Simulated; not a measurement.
In3: results and run times by method

In3 has 3 atoms, and is taken here with a charge of −1 and with spin multiplicity 1. A run at the CCSD(T)/def2-TZVPPD level (168 basis functions) finished in 43 s, on 4 threads of an Arm Neoverse V2, building on an earlier run. Every run below took under a minute.

Neighbour distances: In–In 2.93 to 2.94 Å. Single points, computed with an electronic-structure code. Settings: no search from other starts. Each one ran with 4 threads of an Arm Neoverse V2.

Method     Basis                         Energy (hartree)  Correlation energy (hartree)  HOMO–LUMO gap (eV)  Wall time  Notes
BLYP-D4    def2-TZVPD (168 functions)    −570.39287        –                             0.34                2.1 s      core potential; started from an earlier run
PBE-D4     def2-TZVPD (168 functions)    −570.51831        –                             0.36                2.3 s      core potential; started from an earlier run; also forces
r²SCAN-D4  def2-TZVPD (168 functions)    −570.70552        –                             0.50                3.8 s      core potential; started from an earlier run
HF         x2c-TZVPPall (180 functions)  −17635.13858      –                             –                   8.5 s
HSE06-D4   def2-TZVPD (168 functions)    −570.49605        –                             0.78                3.4 s      core potential; started from an earlier run
LC-ωPBE    def2-TZVPD (168 functions)    −570.51765        –                             4.71                6.0 s      core potential; started from an earlier run
PBE0-D4    def2-TZVPD (168 functions)    −570.49831        –                             1.46                3.1 s      core potential; started from an earlier run
MP2        def2-TZVPD (168 functions)    −568.55116        −0.87062                      –                   3.9 s      12 frozen orbitals; core potential; started from an earlier run
RPA@PBE    def2-TZVPD (168 functions)    −568.80239        −1.16928                      –                   11 s       12 frozen orbitals; core potential; started from an earlier run
CCSD(T)    def2-TZVPPD (168 functions)   −568.55001        −0.86947                      –                   43 s       12 frozen orbitals; core potential; started from an earlier run

No ratio to PBE-D4/def2-TZVPD is drawn for the higher levels, since the runs differ in settings. The highest filled level lies above zero in at least one run, where the extra charge is then held only by the finite basis.

The CCSD(T)/def2-TZVPPD run was launched with:
    dft run in.yaml --threads 4 --pin off --events-out ev --progress --plain --max-ram 3916MiB

Each time is the wall time of a single run on a host shared with other jobs, which makes it rough. The program was a development build of December 2026, and later builds may differ in speed. Results belong to these settings; their convergence is not shown here.
